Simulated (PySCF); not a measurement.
# The cost of calculations on C9H10

C9H10 (SMILES CC12C3C=CC1C2C=C3) has 19 atoms, and is taken here as neutral and with spin multiplicity 1. An NMR calculation at the PBE0/pcSseg-1 level (203 basis functions) finished in 38 s in PySCF, on 1 thread of an Intel Xeon Platinum 8488C (Sapphire Rapids). Every run below took under five minutes.

Neighbour distances: C–C 1.33 to 1.56 Å, C–H 1.08 to 1.09 Å. NMR calculations, run with PySCF 2.14.0 (with in-house routines). Settings: pcSseg-1 (203 functions); density fitting. Each run used 1 thread of an Intel Xeon Platinum 8488C (Sapphire Rapids).
- revPBE: 61 s; mean C shielding 98.7 ppm, mean H shielding 28.35 ppm, HOMO–LUMO gap 4.56 eV
- PBE0: 38 s; mean C shielding 101.6 ppm, mean H shielding 28.31 ppm, HOMO–LUMO gap 6.56 eV

On like hardware and at like settings, PBE0 took about 0.62 times as long as revPBE. A ratio under one can come from fewer iterations or a quieter host.

Each time is the wall time of a single run on a shared host, where other jobs can slow it. The results hold for the settings shown, and need not be converged.
